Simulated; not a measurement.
# How long does r²SCAN take for Y3In5?

The system is a crystal of composition Y3In5. A relaxation of cell and atoms at the r²SCAN level (16 atoms, 6×6×4 k mesh) took 3.8 min, on 4 threads of an Arm Neoverse V1.

Starting cell: 16 atoms, space group Cmcm, edges of 6.374, 6.374 and 10.371 Å, angles of 90°, 90° and 78.5°, 25.81 Å³ per atom. Relaxations of cell and atoms, run with an electronic-structure code. Settings: a 6×6×4 k mesh; no spin polarisation.

| Method | Basis | Relaxed volume (Å³/atom) | Gap (eV) | Wall time | Hardware |
| --- | --- | --- | --- | --- | --- |
| PBE | PAW, 420 eV | 26.16 | none | 63 s | 4 threads, Intel Xeon 6975P-C (Granite Rapids) |
| r²SCAN | PAW, 500 eV | 25.78 | none | 3.8 min | 4 threads, Arm Neoverse V1 |

No ratio is drawn from the two times, since the runs differ in hardware and settings.

The r²SCAN run was launched with `dft run input.yaml --threads 4 --pin off --max-ram 8192MiB --backend cpu --events-out ev --progress --plain --runs-dir out`.

Each time is the wall time of a single run on a shared host, where other jobs can slow it. The times of the program are those of a development build of December 2026. The results hold for the settings shown, and need not be converged.
